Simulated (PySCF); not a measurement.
# What PBE and B3LYP cost for C2H4BFO2

C2H4BFO2 (SMILES C=C(F)B(O)O) has 10 atoms, and is taken here as neutral and with spin multiplicity 1. An NMR calculation at the B3LYP/pcSseg-2 level (272 basis functions) finished in 40 s in PySCF, on 1 thread of an Arm Neoverse N1. Every run below took under a minute.

Neighbour distances include: C–F 1.34 Å, B–O 1.36 Å, C–C 1.33 Å, B–C 1.57 Å. NMR calculations, run with PySCF 2.14.0 (with in-house routines). Settings: pcSseg-2 (272 functions); density fitting. Hardware for each run: 1 thread of an Arm Neoverse N1.

| Method | Mean C shielding (ppm) | Mean H shielding (ppm) | HOMO–LUMO gap (eV) | Wall time |
| --- | --- | --- | --- | --- |
| OPBE | 42.1 | 27.06 | 4.71 | 58 s |
| PBE | 32.2 | 27.06 | 4.61 | 59 s |
| B3LYP | 30.2 | 27.25 | 6.33 | 40 s |
| PBE0 | 35.2 | 27.03 | 6.79 | 40 s |
| ωB97X-D | 34.3 | 27.14 | 10.48 | 54 s |

At the same numerical settings on the same kind of machine, PBE0 took about 0.68 times as long as PBE. A ratio under one can come from fewer iterations or a quieter host.

Times are wall-clock times, each measured once on a host shared with other jobs, which makes it rough. Results belong to these settings; their convergence is not shown here.
